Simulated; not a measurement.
# Timings for C2H3LiO: HF and r²SCAN

C2H3LiO has 7 atoms, and is taken here as neutral and with spin multiplicity 1. A run at the r²SCAN-D4/def2-SVP level (66 basis functions) needed 0.76 s, on 2 threads of an Arm Neoverse V2. Every run below took under ten seconds.

Neighbour distances: C–O 1.27 Å, C–C 1.20 Å, Li–O 1.58 Å, C–H 1.04 Å. No bond of normal length joins C2HLiO, H and H, which come within 0.81 Å. Single points, computed with an electronic-structure code. Hardware for each run: 2 threads of an Arm Neoverse V2.
- r²SCAN-D4 (def2-SVP, 66 functions; no search from other starts): 0.76 s; energy −160.48022 hartree
- HF (STO-3G, 23 functions): 0.10 s; energy −157.61434 hartree

No cost ratio is given, since the runs differ in settings.

The r²SCAN-D4/def2-SVP run was launched with `dft run input.yaml --threads 2 --pin off --max-ram 4350MiB --events-out events.jsonl --progress --plain --runs-dir runs`.

Times are wall-clock times, each measured once on a host shared with other jobs, which makes it rough. The times of the program are those of a development build of December 2026. Unless noted, its times include a search for a lower state from other starts. Results belong to these settings; their convergence is not shown here.
